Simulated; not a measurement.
# How long does r²SCAN take for Ca2PbSe3?

The system is a crystal of composition Ca2PbSe3. A run at the r²SCAN level (6 atoms, 8×8×8 k mesh) finished in 33 s, on 2 threads of an Arm Neoverse V1.

Cell: 6 atoms, space group I4/mmm, edges of 9.540 Å, angles of 154.2°, 154.2° and 36.8°, 27.43 Å³ per atom. Single points with forces, stress and bands on a path, computed with an electronic-structure code. Settings: an 8×8×8 k mesh; no spin polarisation. Each run used 2 threads of an Arm Neoverse V1.
- PBE (plane waves to 420 eV with PAW): 16 s; gap 1.15 eV, pressure 0.7 GPa, largest force 0.026 eV/Å
- r²SCAN (plane waves to 500 eV with PAW): 33 s; gap 1.45 eV, pressure 0.0 GPa, largest force 0.003 eV/Å

No cost ratio is given, since the runs differ in settings.

The r²SCAN run was launched with `dft run input.yaml --threads 2 --pin off --max-ram 3686MiB --backend cpu --events-out ev --progress --plain --runs-dir out`.

Each time is the wall time of a single run on a host shared with other jobs, which makes it rough. The program was a development build of December 2026, and later builds may differ in speed. Gaps are read on the k mesh, which can miss the band edges. Results belong to these settings; their convergence is not shown here.
